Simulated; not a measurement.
# C4H5BF2O: results and run times by method

C4H5BF2O (SMILES FB(F)C1=CCCO1) has 13 atoms, and is taken here as neutral and with spin multiplicity 1. A run at the r²SCAN-D4/def2-SVP level (137 basis functions) finished in 1.5 s, on 4 threads of an Arm Neoverse V1. Every run below took under ten seconds.

Neighbour distances include: C–O 1.37 to 1.43 Å, B–F 1.31 to 1.32 Å, C–C 1.34 to 1.54 Å, B–C 1.55 Å. Single points, run with an electronic-structure code. Each run used 4 threads of an Arm Neoverse V1.

| Method | Basis | Energy (hartree) | Wall time | Notes |
| --- | --- | --- | --- | --- |
| r²SCAN-D4 | def2-SVP (137 functions) | −454.72350 | 1.5 s | no search from other starts |
| HF | STO-3G (45 functions) | −446.94674 | 0.16 s |  |

No cost ratio is given, since the runs differ in settings.

The r²SCAN-D4/def2-SVP run was launched with `dft run input.yaml --threads 4 --pin off --max-ram 7830MiB --events-out events.jsonl --progress --plain --runs-dir runs`.

Times are wall-clock times, each measured once on a shared host, where other jobs can slow it. The program was a development build of December 2026, and later builds may differ in speed. Unless noted, its times include a search for a lower state from other starts. The results hold for the settings shown, and need not be converged.
